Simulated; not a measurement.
# What r²SCAN and CCSD(T) cost for C6H7FO

C6H7FO (SMILES CC1=C(F)CC=CO1) has 15 atoms, and is taken here as neutral and with spin multiplicity 1. A run at the CCSD(T)/def2-SVP level (147 basis functions) took 22 s, on 4 threads of an Intel Xeon Platinum 8375C (Ice Lake).

Neighbour distances: C–F 1.35 Å, C–O 1.36 to 1.38 Å, C–C 1.34 to 1.51 Å, C–H 1.09 to 1.11 Å. Single points, computed with an electronic-structure code. Each run used 4 threads of an Intel Xeon Platinum 8375C (Ice Lake).

| Method | Basis | Energy (hartree) | Correlation energy (hartree) | Wall time | Notes |
| --- | --- | --- | --- | --- | --- |
| MP2 | def2-TZVPP (346 functions) | −407.14046 | −1.44131 | 6.6 s | 8 frozen orbitals |
| CCSD(T) | def2-SVP (147 functions) | −406.48461 | −1.25495 | 22 s | 8 frozen orbitals |

No cost ratio is given, since the runs differ in settings.

Another geometry was used too. Neighbour distances: C–F 1.36 Å, C–O 1.36 to 1.38 Å, C–C 1.32 to 1.50 Å, C–H 1.08 to 1.10 Å. Single point, computed with an electronic-structure code. Settings: def2-SVP (147 functions); no search from other starts. r²SCAN-D4 took 1.2 s on 4 threads of an Intel Xeon Platinum 8375C (Ice Lake). Result: energy −407.35312 hartree.

The CCSD(T)/def2-SVP run was launched with `dft run input.yaml --threads 4 --pin off --max-ram 7830MiB --events-out events.jsonl --progress --plain --runs-dir runs`.

Times are wall-clock times, each measured once on a shared host, where other jobs can slow it. The times of the program are those of a development build of December 2026. Unless noted, its times include a search for a lower state from other starts. Results belong to these settings; their convergence is not shown here.
